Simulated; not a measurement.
# How long does r²SCAN take for CH3ClGeSi?

CH3ClGeSi (SMILES C=[SiH][Ge][Cl]) has 7 atoms, and is taken here as neutral and with spin multiplicity 1. A run at the r²SCAN-D4/def2-SVP level (97 basis functions) needed 2.0 s, on 2 threads of an Arm Neoverse V1. Every run below took under ten seconds.

Neighbour distances include: Ge–Cl 2.17 Å, Ge–Si 2.43 Å, Si–C 1.77 Å, Si–H 1.48 Å. Single points, run with an electronic-structure code. Each run used 2 threads of an Arm Neoverse V1.

| Method | Basis | Energy (hartree) | Wall time | Notes |
| --- | --- | --- | --- | --- |
| r²SCAN-D4 | def2-SVP (97 functions) | −2865.97161 | 2.0 s | no search from other starts |
| HF | STO-3G (44 functions) | −2831.01274 | 0.24 s |  |

No ratio is drawn from the two times, since the runs differ in settings.

The r²SCAN-D4/def2-SVP run was launched with `dft run input.yaml --threads 2 --pin off --max-ram 4350MiB --events-out events.jsonl --progress --plain --runs-dir runs`.

Each time is the wall time of a single run on a shared host, where other jobs can slow it. The times of the program are those of a development build of December 2026. Unless noted, its times include a search for a lower state from other starts. Results belong to these settings; their convergence is not shown here.
